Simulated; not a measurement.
What PBE0 and CCSD(T) cost for ZnGeSi2H2

ZnGeSi2H2 (SMILES [ZnH][Si]1=[Ge]=[SiH]1) has 6 atoms, and is taken here as neutral and with spin multiplicity 1. A run at the CCSD(T)/def2-SVP level (109 basis functions) took 15 s, on 2 threads of an Arm Neoverse V2.

Neighbour distances include: Ge–Si 2.35 to 2.41 Å, Zn–Si 2.36 Å, Si–Si 2.16 Å, Zn–H 1.55 Å. Single points, computed with an electronic-structure code. Hardware for each run: 2 threads of an Arm Neoverse V2.

Method   Basis                       Energy (hartree)  Correlation energy (hartree)  HOMO–LUMO gap (eV)  Dipole (D)  Wall time  Notes
PBE0     def2-TZVPD (209 functions)  −4435.80328       –                             3.38                1.07        14 s       also forces
MP2      def2-TZVPP (224 functions)  −4433.44096       −1.29803                      –                   –           12 s       24 frozen orbitals
CCSD(T)  def2-SVP (109 functions)    −4432.22979       −0.79404                      –                   –           15 s       24 frozen orbitals

No ratio to PBE0/def2-TZVPD is drawn for MP2/def2-TZVPP or CCSD(T)/def2-SVP, since the runs differ in settings.

The CCSD(T)/def2-SVP run was launched with:
    dft run input.yaml --threads 2 --pin off --max-ram 4350MiB --events-out events.jsonl --progress --plain --runs-dir runs

Times are wall-clock times, each measured once on a shared host, where other jobs can slow it. The times of the program are those of a development build of December 2026. Unless noted, its times include a search for a lower state from other starts. The results hold for the settings shown, and need not be converged.
